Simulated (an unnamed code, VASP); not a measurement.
# What r²SCAN cost for HfO2

The system is a crystal of composition HfO2. A relaxation of cell and atoms at the r²SCAN+rVV10 level (6 atoms, 12×12×4 k mesh) needed 3.2 min in the unnamed code, on 2 threads of an Arm Neoverse V2.

Starting cell: 6 atoms, space group P6_3mc, edges of 3.227, 3.227 and 9.186 Å, angles of 90°, 90° and 120°, 13.80 Å³ per atom. Relaxation of cell and atoms, computed with the unnamed code. Settings: plane waves to 500 eV with PAW; a 12×12×4 k mesh; no spin polarisation. r²SCAN+rVV10 took 3.2 min on 2 threads of an Arm Neoverse V2. Result: relaxed volume 12.84 Å³/atom, gap 4.85 eV.

The cell is the same as at the start above. Single point with forces and stress, run with VASP 6.6.1. Settings: plane waves to 520 eV with PAW (Hf_pv, O); a 9×9×2 k mesh; no spin polarisation; PBEsol. Result: gap 4.64 eV, pressure −2.4 GPa, largest force 0.191 eV/Å.

A busy host probably lengthened the run of PBEsol.

The r²SCAN+rVV10 run was launched with `dft run input.yaml --threads 2 --pin off --max-ram 2211MiB --backend cpu --events-out ev --progress --plain --runs-dir out`.

Each time is the wall time of a single run on a shared host, where other jobs can slow it. The times of the unnamed code are those of a development build of December 2026. Gaps are read on the k mesh, which can miss the band edges. Results belong to these settings; their convergence is not shown here.
